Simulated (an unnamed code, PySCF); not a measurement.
# How long does CCSD(T) take for C4H6F2O3?

C4H6F2O3 (SMILES O=C(O)CCOC(F)F) has 15 atoms, and is taken here as neutral and with spin multiplicity 1. A run at the CCSD(T)/def2-SVP level (156 basis functions) finished in 73 s in the unnamed code, on 4 threads of an Arm Neoverse V2.

Neighbour distances include: C–F 1.34 to 1.36 Å, C–O 1.21 to 1.43 Å, C–C 1.51 to 1.52 Å, O–H 0.97 Å. Single points, run with the unnamed code. Each run used 4 threads of an Arm Neoverse V2.
- MP2 (def2-TZVPP, 363 functions; 9 frozen orbitals): 12 s; energy −580.55333 hartree, correlation energy −1.84732 hartree
- CCSD(T) (def2-SVP, 156 functions; 9 frozen orbitals): 73 s; energy −579.54288 hartree, correlation energy −1.53428 hartree

No ratio is drawn from the two times, since the runs differ in settings.

Another geometry was used too. Neighbour distances include: C–F 1.34 to 1.36 Å, C–O 1.20 to 1.43 Å, C–C 1.51 to 1.52 Å, O–H 0.97 Å. NMR calculation with field gradients and fields on a grid, computed with PySCF 2.14.0 (with in-house routines). Settings: pcSseg-1 (183 functions); density fitting; PBE0. Result: mean C shielding 86.3 ppm, mean H shielding 27.26 ppm, HOMO–LUMO gap 8.51 eV.

Another geometry was used too. Neighbour distances include: C–F 1.34 to 1.37 Å, C–O 1.20 to 1.42 Å, C–C 1.51 to 1.53 Å, O–H 0.97 Å. Single point, run with the unnamed code. Settings: def2-SVP (156 functions); no search from other starts. r²SCAN-D4 took 2.0 s on 4 threads of an Arm Neoverse V2. Result: energy −580.69233 hartree.

The CCSD(T)/def2-SVP run was launched with `dft run input.yaml --threads 4 --pin off --max-ram 7830MiB --events-out events.jsonl --progress --plain --runs-dir runs`.

Times are wall-clock times, each measured once on a shared host, where other jobs can slow it. The times of the unnamed code are those of a development build of December 2026. Unless noted, its times include a search for a lower state from other starts. The results hold for the settings shown, and need not be converged.
